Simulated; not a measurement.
# The cost of calculations on CH3GaS2

CH3GaS2 (SMILES [CH3][Ga]1[S][S]1) has 7 atoms, and is taken here as neutral and with spin multiplicity 1. A run at the CCSD(T)/def2-TZVPP level (205 basis functions) finished in 1.9 min, on 2 threads of an Arm Neoverse V1.

Neighbour distances: Ga–S 2.17 to 2.18 Å, Ga–C 1.93 Å, S–S 2.20 Å, C–H 1.09 Å. Single points, computed with an electronic-structure code. Each one ran with 2 threads of an Arm Neoverse V1.

| Method | Basis | Energy (hartree) | Correlation energy (hartree) | HOMO–LUMO gap (eV) | Dipole (D) | Wall time | Notes |
| --- | --- | --- | --- | --- | --- | --- | --- |
| LDA | def2-TZVPP (205 functions) | −2755.10107 | – | 2.40 | – | 1.8 s |  |
| BLYP-D4 | def2-TZVPP (205 functions) | −2761.29468 | – | 2.45 | – | 2.9 s |  |
| B97M-V | def2-TZVPP (205 functions) | −2760.66463 | – | 3.05 | – | 15 s |  |
| r²SCAN-D4 | def2-TZVPP (205 functions) | −2761.14948 | – | 2.85 | 4.41 | 8.0 s | also forces |
| HSE06-D4 | def2-TZVPP (205 functions) | −2760.64613 | – | 3.82 | – | 6.0 s |  |
| LC-ωPBE | def2-TZVPP (205 functions) | −2760.72100 | – | 9.51 | – | 4.0 s |  |
| PBE0-D4 | def2-TZVPP (205 functions) | −2760.66364 | – | 4.60 | – | 5.5 s |  |
| B2PLYP | def2-TZVPP (205 functions) | −2760.57912 | – | – | – | 8.5 s | 20 frozen orbitals |
| MP2 | def2-QZVPP (376 functions) | −2759.09756 | −1.03101 | – | – | 26 s | 20 frozen orbitals |
| RPA@PBE | def2-TZVPP (205 functions) | −2759.13525 | −1.19829 | – | – | 6.5 s | 20 frozen orbitals |
| CCSD(T) | def2-TZVPP (205 functions) | −2758.81271 | −0.80969 | – | – | 1.9 min | 20 frozen orbitals |

At the same numerical settings on the same kind of machine, B2PLYP/def2-TZVPP took about 4.7 times as long as LDA/def2-TZVPP, RPA@PBE/def2-TZVPP about 3.6 times and CCSD(T)/def2-TZVPP about 64 times. No ratio to LDA/def2-TZVPP is drawn for r²SCAN-D4/def2-TZVPP or MP2/def2-QZVPP, since the runs differ in settings.

The CCSD(T)/def2-TZVPP run was launched with `dft run in.yaml --threads 2 --pin off --events-out ev --progress --plain --max-ram 4352MiB`.

Each time is the wall time of a single run on a shared host, where other jobs can slow it. The program was a development build of December 2026, and later builds may differ in speed. Unless noted, its times include a search for a lower state from other starts. Results belong to these settings; their convergence is not shown here.
